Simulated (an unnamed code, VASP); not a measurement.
# Timings for Ir6Al6: r²SCAN

The system is a slab of composition Ir6Al6. A relaxation of the atoms at the r²SCAN level (12 atoms, 10×8×1 k mesh) needed 7.0 min in the unnamed code, on 4 threads of an Arm Neoverse V1.

Starting cell: 12 atoms, edges of 4.232, 5.184 and 20.109 Å, angles of 90°. Relaxation of the atoms, run with the unnamed code. Further output: fields on a grid. Settings: plane waves to 500 eV with PAW (an earlier set); a 10×8×1 k mesh; no spin polarisation. r²SCAN took 7.0 min on 4 threads of an Arm Neoverse V1. Result: no gap.

Another structure of this composition, at the start: 12 atoms, edges of 4.227, 5.177 and 20.101 Å, angles of 90°. Relaxation of the atoms, run with VASP 6.6.1. Settings: plane waves to 450 eV with PAW (Al, Ir); a 10×8×1 k mesh; no spin polarisation; PBEsol. Result: no gap.

The r²SCAN run was launched with `dft run input.yaml --threads 4 --pin off --max-ram 10240MiB --backend cpu --events-out ev --progress --plain --runs-dir out`.

Each time is the wall time of a single run on a shared host, where other jobs can slow it. The times of the unnamed code are those of a development build of December 2026. The results hold for the settings shown, and need not be converged.
